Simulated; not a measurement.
# Mg33O32 at 2 levels of theory: results, times and hardware

The system is a supercell of composition Mg33O32 with a charge of +1 per cell. A run at the HSE06 level (65 atoms, 1×1×1 shifted k mesh) took 31 s, on one NVIDIA GB300 GPU and 8 threads of an Arm Neoverse V2.

Cell: 65 atoms, edges of 8.429 Å, angles of 90°, 9.21 Å³ per atom. Single point with forces, populations and analysis of states, computed with an electronic-structure code. Settings: plane waves to 420 eV with PAW; a 1×1×1 shifted k mesh; spin-polarised; symmetry off. HSE06 took 31 s on one NVIDIA GB300 GPU and 8 threads of an Arm Neoverse V2. Result: gap 0.51 eV, largest force 0.071 eV/Å, net moment 1.00 μB.

At one k point in this cell, the results of HSE06 may be off.

Starting cell: 65 atoms, edges of 8.429 Å, angles of 90°, 9.21 Å³ per atom. Its atoms' positions may differ from those above. Relaxation of the atoms, run with an electronic-structure code. Further output: populations. Settings: plane waves to 420 eV with PAW; a 1×1×1 shifted k mesh; spin-polarised; symmetry off. PBEsol took 6.2 s on one NVIDIA GB300 GPU and 8 threads of an Arm Neoverse V2. Result: gap 0.09 eV, net moment 0.98 μB.

The HSE06 run was launched with `dft run in.yaml --threads 8 --pin off --max-ram 118750MiB --runs-dir r --events-out ev --progress --plain --backend cuda --devices 0,`.

Times are wall-clock times, each measured once on a shared host, where other jobs can slow it. Other jobs may have used the GPU too. The program was a development build of December 2026, and later builds may differ in speed. With spin, its times can include a search for a lower state. Gaps lie between the cell's highest filled and lowest empty level on the k mesh. The 1×1×1 mesh is coarse, and a denser one would cost more. The results hold for the settings shown, and need not be converged.
